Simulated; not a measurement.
# CH7MgNSn at 2 levels of theory: results, times and hardware

CH7MgNSn (SMILES C[NH2+][MgH-][SnH]) has 11 atoms, and is taken here as neutral and with spin multiplicity 3, which need not be its ground state. A run at the r²SCAN-D4/def2-SVP level (107 basis functions) finished in 4.8 s, on 2 threads of an Arm Neoverse V1. Every run below took under ten seconds.

Neighbour distances include: Mg–Sn 2.67 Å, Mg–N 2.34 Å, C–N 1.46 Å, Sn–H 1.85 Å. Single points, computed with an electronic-structure code. Settings: unrestricted. Hardware for each run: 2 threads of an Arm Neoverse V1.

| Method | Basis | Energy (hartree) | Wall time | Notes |
| --- | --- | --- | --- | --- |
| r²SCAN-D4 | def2-SVP (107 functions) | −511.25831 | 4.8 s | no search from other starts; core potential |
| HF | STO-3G (53 functions) | −6255.54790 | 0.68 s |  |

No cost ratio is given, since the runs differ in settings.

The r²SCAN-D4/def2-SVP run was launched with `dft run input.yaml --threads 2 --pin off --max-ram 4350MiB --events-out events.jsonl --progress --plain --runs-dir runs`.

Each time is the wall time of a single run on a host shared with other jobs, which makes it rough. The program was a development build of December 2026, and later builds may differ in speed. Unless noted, its times include a search for a lower state from other starts. Results belong to these settings; their convergence is not shown here.
